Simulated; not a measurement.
# Timings for WH5O3F3: BLYP and B3LYP

WH5O3F3 has 12 atoms, and is taken here as neutral and with spin multiplicity 1. A geometry optimisation at the B3LYP-D4/def2-SVP level (141 basis functions) finished in 47 s, on 4 threads of an Arm Neoverse V2. Every run below took under a minute.

Neighbour distances at the start include: W–F 1.90 to 1.92 Å, W–O 1.87 to 1.92 Å, W–H 1.71 Å, F–H 0.93 Å. No bond of normal length joins WH4O3F2 and HF, which come within 2.02 Å. Geometry optimisation, computed with an electronic-structure code. Settings: def2-SVP (141 functions); core potential. B3LYP-D4 took 47 s on 4 threads of an Arm Neoverse V2. Result: energy −595.10353 hartree, dipole 1.93 D.

Neighbour distances at the start include: W–F 1.90 to 1.91 Å, W–O 1.91 to 1.95 Å, W–H 1.72 Å, F–H 0.94 Å. No bond of normal length joins WH4O3F2 and HF, which come within 1.86 Å. Geometry optimisation, computed with an electronic-structure code. Settings: def2-SVP (141 functions); core potential. BLYP-D4 took 39 s on 4 threads of an Arm Neoverse V2. Result: energy −595.01781 hartree, dipole 2.72 D.

The B3LYP-D4 run was launched with `dft run input.yaml --threads 4 --pin off --max-ram 5120MiB --backend cpu --events-out ev --progress --plain --runs-dir out`.

Each time is the wall time of a single run on a host shared with other jobs, which makes it rough. The times of the program are those of a development build of December 2026. Unless noted, its times include a search for a lower state from other starts. Results belong to these settings; their convergence is not shown here.
